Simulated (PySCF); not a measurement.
# How long does B3LYP take for C2H4O2Se?

C2H4O2Se (SMILES OC(O)=C[SeH]) has 9 atoms, and is taken here as neutral and with spin multiplicity 1. A TDDFT calculation at the B3LYP/def2-SVPD level (159 basis functions) needed 13 s in PySCF, on 1 thread of an Arm Neoverse V1. Every run below took under a minute.

Neighbour distances include: C–Se 1.89 Å, C–O 1.33 to 1.35 Å, C–C 1.35 Å, Se–H 1.48 Å. TDDFT calculation with polarisability, computed with PySCF 2.14.0 (with in-house routines). Settings: def2-SVPD (159 functions); density fitting. B3LYP (6 singlets) took 13 s on 1 thread of an Arm Neoverse V1. Result: lowest singlet excitation 4.75 eV, HOMO–LUMO gap 5.69 eV.

The geometry is the same as above. Single point, run with PySCF 2.14.0 (with in-house routines). Settings: def2-TZVP (196 functions); density fitting. M06-2X took 14 s on 1 thread of an Arm Neoverse V1. Result: energy −2630.62107 hartree, HOMO–LUMO gap 8.48 eV, dipole 3.09 D.

Times are wall-clock times, each measured once on a host shared with other jobs, which makes it rough. The results hold for the settings shown, and need not be converged.
